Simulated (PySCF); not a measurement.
# HgH3O at 4 levels of theory: results, times and hardware

HgH3O has 5 atoms, and is taken here with a charge of +1 and with spin multiplicity 1. A run at the CAM-B3LYP level (61 basis functions) finished in 1.4 s in PySCF, on 2 threads of an Arm Neoverse V2, building on an earlier run. Every run below took under ten seconds.

Neighbour distances: Hg–O 2.16 Å, Hg–H 1.57 Å, O–H 0.97 Å. Single points with forces, run with PySCF 2.14.0. Settings: Hg def2-SVP with ECP60, H def2-SVP, O def2-SVP (61 functions); density fitting; started from an earlier run. Each run used 2 threads of an Arm Neoverse V2.

| Method | Energy (hartree) | HOMO–LUMO gap (eV) | Wall time |
| --- | --- | --- | --- |
| PBE | −230.12227 | 6.58 | 1.3 s |
| revPBE | −230.22995 | 6.57 | 1.3 s |
| CAM-B3LYP | −230.10178 | 10.95 | 1.4 s |
| TPSSh | −230.12193 | 7.56 | 1.8 s |

No ratio to PBE is drawn for CAM-B3LYP or TPSSh, because of a start from an earlier run.

The CAM-B3LYP run was launched with `OMP_NUM_THREADS=2 python run.py`.

Each time is the wall time of a single run on a host shared with other jobs, which makes it rough. The results hold for the settings shown, and need not be converged.
